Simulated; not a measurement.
# What PBE and HSE06 cost for Mo24S47F

The system is a supercell of composition Mo24S47F with a charge of −1 per cell. A run at the HSE06 level (72 atoms, 1×1×1 shifted k mesh) needed 88 s, on one NVIDIA H100 GPU and 4 threads of an AMD EPYC 7R13 (Zen 3), building on an earlier run. Every run below took under five minutes.

Cell: 72 atoms, edges of 10.816, 10.816 and 12.083 Å, angles of 90°, 90° and 120°, 17.00 Å³ per atom. Single points with forces, computed with an electronic-structure code. Settings: spin-polarised; total moment held. Hardware for each run: one NVIDIA H100 GPU and 4 threads of an AMD EPYC 7R13 (Zen 3).

| Method | Basis | k mesh | Gap (eV) | Largest force (eV/Å) | Net moment (μB) | Wall time | Notes |
| --- | --- | --- | --- | --- | --- | --- | --- |
| PBE | PAW (an earlier set), 420 eV | 2×2×2 shifted | 0.01 | 0.078 | 2.00 | 32 s | started from an earlier run; also populations, field gradients and analysis of states |
| r²SCAN | PAW (an earlier set), 500 eV | 1×1×1 shifted | 0.45 | 0.241 | 2.00 | 21 s |  |
| HSE06 | PAW (an earlier set), 420 eV | 1×1×1 shifted | 1.12 | 0.590 | 2.00 | 88 s | started from an earlier run; also populations, field gradients and analysis of states |

No ratio to PBE is drawn for r²SCAN or HSE06, since the runs differ in settings.

Each time is the wall time of a single run on a host shared with other jobs, which makes it rough. Other jobs may have used the GPU too. The program was a development build of December 2026, and later builds may differ in speed. With spin, its times can include a search for a lower state. Gaps lie between the cell's highest filled and lowest empty level on the k mesh. The results hold for the settings shown, and need not be converged.
